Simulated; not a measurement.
# How long does PBE0 take for C36H20O9?

C36H20O9 (SMILES c1coc(-c2ccc(-c3ccc(-c4ccc(-c5ccc(-c6ccc(-c7ccc(-c8ccc(-c9ccco9)o8)o7)o6)o5)o4)o3)o2)c1) has 65 atoms, and is taken here as neutral and with spin multiplicity 1. A run at the PBE0-D4/def2-SVP level (730 basis functions) finished in 5.5 s, on one NVIDIA H100 GPU and 2 threads of an AMD EPYC 7R13 (Zen 3), building on an earlier run. Every run below took under ten seconds.

Neighbour distances: C–O 1.36 to 1.37 Å, C–C 1.38 to 1.44 Å, C–H 1.09 to 1.10 Å. Single points, run with an electronic-structure code. Settings: def2-SVP (730 functions); no search from other starts; density fitting; started from an earlier run. Each one ran with one NVIDIA H100 GPU and 2 threads of an AMD EPYC 7R13 (Zen 3).
- PBE-D4: 6.0 s; energy −2057.00982 hartree, HOMO–LUMO gap 1.58 eV
- r²SCAN-D4 (also forces): 9.5 s; energy −2058.18948 hartree, HOMO–LUMO gap 1.67 eV, dipole 0.99 D
- PBE0-D4: 5.5 s; energy −2057.04431 hartree, HOMO–LUMO gap 2.83 eV

No ratio to PBE-D4 is drawn for r²SCAN-D4 or PBE0-D4, because of different settings or a start from an earlier run.

The PBE0-D4 run was launched with `dft run in.yaml --threads 2 --pin off --events-out ev --progress --plain --max-ram 22528MiB --backend cuda --devices 0, --max-vram 18GiB`.

Times are wall-clock times, each measured once on a host shared with other jobs, which makes it rough. Other jobs may have used the GPU too. The times of the program are those of a development build of December 2026. Results belong to these settings; their convergence is not shown here.
